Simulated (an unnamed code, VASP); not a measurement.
How long does HSE06 take for BaCd2N2?

The system is a crystal of composition BaCd2N2. A run at the HSE06 level (5 atoms, 6×6×2 k mesh) finished in 40 min in VASP, with 4 MPI ranks on an Intel Xeon Platinum 8375C (Ice Lake).

Cell: 5 atoms, space group P-3m1, edges of 3.885, 3.885 and 6.847 Å, angles of 90°, 90° and 120°, 17.90 Å³ per atom. Single points with forces and stress, computed with VASP 6.6.1. Settings: no spin polarisation.

Method  Basis                       k mesh  Gap (eV)  Pressure (GPa)  Largest force (eV/Å)  Wall time  Hardware
PBE     PAW (Ba_sv, Cd, N), 600 eV  6×6×4   none      3.6             0.126                 56 s       1 MPI rank, AMD EPYC (Zen 5)
r²SCAN  PAW (Ba_sv, Cd, N), 660 eV  6×6×4   0.16      1.5             0.026                 4.2 min    1 MPI rank, Intel Xeon
HSE06   PAW (Ba_sv, Cd, N), 520 eV  6×6×2   0.66      0.8             0.056                 40 min     4 MPI ranks, Intel Xeon Platinum 8375C (Ice Lake)
PBE0    PAW (Ba_sv, Cd, N), 520 eV  6×6×2   1.30      0.6             0.056                 89 min     1 MPI rank, Intel Xeon (Emerald Rapids)

No ratio to PBE is drawn for r²SCAN, HSE06 or PBE0, since the runs differ in hardware and settings. The times of r²SCAN, HSE06 and PBE0 include a first step with PBE, which took 66 s, 21 s and 32 s.

Starting cell: 5 atoms, space group P-3m1, edges of 3.847, 3.847 and 6.782 Å, angles of 90°, 90° and 120°, 17.39 Å³ per atom. Relaxation of cell and atoms, run with the unnamed code. Further output: fields on a grid. Settings: plane waves to 500 eV with PAW; a 12×12×4 k mesh; no spin polarisation; r²SCAN+rVV10. Result: relaxed volume 17.63 Å³/atom, gap 0.25 eV.

Each step of the HSE06 run was launched with:
    mpirun -np 4 vasp_std > vasp.out

Each time is the wall time of a single run on a shared host, where other jobs can slow it. The unnamed code was a development build of December 2026. Gaps are read on the k mesh, which can miss the band edges. Results belong to these settings; their convergence is not shown here.
